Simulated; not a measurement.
# SnH2Cl at 6 levels of theory: results, times and hardware

SnH2Cl has 4 atoms, and is taken here with a charge of +1 and with spin multiplicity 1. A run at the CCSD(T)/def2-TZVPP level (120 basis functions) took 7.5 s, on 2 threads of an Intel Xeon Platinum 8259CL (Cascade Lake). Every run below took under ten seconds.

Neighbour distances: Sn–Cl 2.72 Å, Sn–H 1.76 Å, Cl–H 1.29 Å. Single points, run with an electronic-structure code. Settings: def2-TZVPP (120 functions); core potential. Each one ran with 2 threads of an Intel Xeon Platinum 8259CL (Cascade Lake).
- PBE-D4: 1.7 s; energy −675.24735 hartree
- r²SCAN-D4: 3.3 s; energy −675.48124 hartree
- B3LYP-D4: 2.1 s; energy −675.53488 hartree
- PBE0-D4: 1.6 s; energy −675.29007 hartree, HOMO–LUMO gap 4.50 eV
- ωB97M-V: 6.0 s; energy −675.35903 hartree
- CCSD(T) (9 frozen orbitals): 7.5 s; energy −674.30269 hartree, correlation energy −0.52833 hartree

At the same numerical settings on the same kind of machine, r²SCAN-D4 took about 2.0 times as long as PBE-D4, ωB97M-V about 3.6 times and CCSD(T) about 4.5 times.

The CCSD(T) run was launched with `dft run in.yaml --threads 2 --pin off --events-out ev --progress --plain --max-ram 4352MiB`.

Times are wall-clock times, each measured once on a shared host, where other jobs can slow it. The program was a development build of December 2026, and later builds may differ in speed. Unless noted, its times include a search for a lower state from other starts. The results hold for the settings shown, and need not be converged.
